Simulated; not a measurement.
# The cost of calculations on CH5NSSi

CH5NSSi (SMILES [SiH3]N=CS) has 9 atoms, and is taken here as neutral and with spin multiplicity 1. A run at the CCSD(T)/def2-TZVPP level (216 basis functions) needed 68 s, on 2 threads of an Arm Neoverse V2. Every run below took under five minutes.

Neighbour distances include: C–S 1.77 Å, Si–N 1.72 Å, C–N 1.25 Å, S–H 1.34 Å. Single points, computed with an electronic-structure code. Hardware for each run: 2 threads of an Arm Neoverse V2.

| Method | Basis | Energy (hartree) | Correlation energy (hartree) | HOMO–LUMO gap (eV) | Dipole (D) | Wall time | Notes |
| --- | --- | --- | --- | --- | --- | --- | --- |
| BLYP-D4 | def2-TZVPP (216 functions) | −783.58045 | – | 4.00 | – | 2.1 s |  |
| revPBE-D4 | def2-TZVPP (216 functions) | −783.46506 | – | 4.01 | – | 2.1 s |  |
| B97M-V | def2-TZVPP (216 functions) | −783.41830 | – | 4.63 | – | 11 s |  |
| r²SCAN-D4 | def2-TZVPP (216 functions) | −783.49457 | – | 4.42 | 0.76 | 5.5 s | also forces |
| BHLYP-D4 | def2-TZVPP (216 functions) | −783.54937 | – | 8.68 | – | 3.2 s |  |
| HSE06-D4 | def2-TZVPP (216 functions) | −783.21110 | – | 5.50 | – | 3.3 s |  |
| PBE0-D4 | def2-TZVPP (216 functions) | −783.23061 | – | 6.28 | – | 3.1 s |  |
| PBE-QIDH | def2-TZVPP (216 functions) | −783.03742 | – | – | – | 5.5 s | 12 frozen orbitals |
| MP2 | def2-QZVPP (404 functions) | −782.48344 | −0.71312 | – | – | 19 s | 12 frozen orbitals |
| RPA@PBE | def2-TZVPP (216 functions) | −782.82225 | −1.13530 | – | – | 4.8 s | 12 frozen orbitals |
| CCSD(T) | def2-TZVPP (216 functions) | −782.48621 | −0.74078 | – | – | 68 s | 12 frozen orbitals |

With matching settings and hardware, PBE-QIDH/def2-TZVPP took about 2.6 times as long as BLYP-D4/def2-TZVPP, RPA@PBE/def2-TZVPP about 2.2 times and CCSD(T)/def2-TZVPP about 32 times. No ratio to BLYP-D4/def2-TZVPP is drawn for r²SCAN-D4/def2-TZVPP or MP2/def2-QZVPP, since the runs differ in settings.

The CCSD(T)/def2-TZVPP run was launched with `dft run in.yaml --threads 2 --pin off --events-out ev --progress --plain --max-ram 4352MiB`.

Each time is the wall time of a single run on a host shared with other jobs, which makes it rough. The times of the program are those of a development build of December 2026. Unless noted, its times include a search for a lower state from other starts. The results hold for the settings shown, and need not be converged.
